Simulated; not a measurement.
# How long does r²SCAN take for ZrSi2Sb4?

The system is a crystal of composition ZrSi2Sb4. A relaxation of cell and atoms at the r²SCAN+rVV10 level (7 atoms, 6×6×6 k mesh) needed 1.8 min, on 4 threads of an Arm Neoverse V1. Every run below took under five minutes.

Starting cell: 7 atoms, space group R-3m, edges of 14.456 Å, angles of 15.7°, 27.56 Å³ per atom. Relaxation of cell and atoms, run with an electronic-structure code. Settings: plane waves to 500 eV with PAW; a 6×6×6 k mesh; no spin polarisation. r²SCAN+rVV10 took 1.8 min on 4 threads of an Arm Neoverse V1. Result: relaxed volume 28.45 Å³/atom, no gap.

Starting cell: 7 atoms, space group R-3m, edges of 13.608 Å, angles of 17.2°, 27.40 Å³ per atom. Relaxation of cell and atoms, computed with an electronic-structure code. Settings: plane waves to 420 eV with PAW; a 6×6×6 k mesh; no spin polarisation. PBEsol took 29 s on 4 threads of an Arm Neoverse V1. Result: relaxed volume 27.56 Å³/atom, no gap.

The r²SCAN+rVV10 run was launched with `dft run input.yaml --threads 4 --pin off --max-ram 4608MiB --backend cpu --events-out ev --progress --plain --runs-dir out`.

Times are wall-clock times, each measured once on a host shared with other jobs, which makes it rough. The program was a development build of December 2026, and later builds may differ in speed. Results belong to these settings; their convergence is not shown here.
